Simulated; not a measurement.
# What PBE and HSE06 cost for BeB32N32

The system is a supercell of composition BeB32N32 with a charge of +1 per cell. A run at the HSE06 level (65 atoms, 1×1×1 shifted k mesh) took 1.9 min, on 7 threads of an Arm Neoverse V2. Every run below took under five minutes.

Cell: 65 atoms, edges of 7.212 Å, angles of 90°, 5.77 Å³ per atom. Single points with forces, populations and analysis of states, run with an electronic-structure code. Settings: a 1×1×1 shifted k mesh; spin-polarised; symmetry off.

| Method | Basis | Gap (eV) | Largest force (eV/Å) | Net moment (μB) | Wall time | Hardware |
| --- | --- | --- | --- | --- | --- | --- |
| LDA | PAW, 420 eV | 0.14 | 0.101 | 1.00 | 3.0 s | 1 × NVIDIA H100 + 2 threads, AMD EPYC 7R13 (Zen 3) |
| PBE | PAW, 420 eV | 0.28 | 0.058 | 1.00 | 3.8 s | 1 × NVIDIA H100 + 2 threads, AMD EPYC 7R13 (Zen 3) |
| r²SCAN | PAW, 500 eV | 0.34 | 0.215 | 1.00 | 5.8 s | 1 × NVIDIA H100 + 2 threads, AMD EPYC 7R13 (Zen 3) |
| HSE06 | PAW, 420 eV | 0.78 | 0.109 | 1.00 | 1.9 min | 7 threads, Arm Neoverse V2 |
| PBE0 | PAW, 420 eV | 1.50 | 0.111 | 1.00 | 18 s | 1 × NVIDIA H100 + 2 threads, AMD EPYC 7R13 (Zen 3) |

No ratio to PBE is drawn for r²SCAN, HSE06 or PBE0, because of different hardware or settings or searches for a lower state. From PBE to HSE06 the gap goes from 0.28 to 0.78 eV. At one k point in this cell, the results of HSE06 and PBE0 may be off.

The HSE06 run was launched with `dft run in.yaml --threads 7 --pin off --max-ram 13300MiB --runs-dir r --events-out ev --progress --plain`.

Times are wall-clock times, each measured once on a shared host, where other jobs can slow it. Other jobs may have used the GPU too. The program was a development build of December 2026, and later builds may differ in speed. With spin, its times can include a search for a lower state. Gaps lie between the cell's highest filled and lowest empty level on the k mesh. The 1×1×1 mesh is coarse, and a denser one would cost more. Results belong to these settings; their convergence is not shown here.
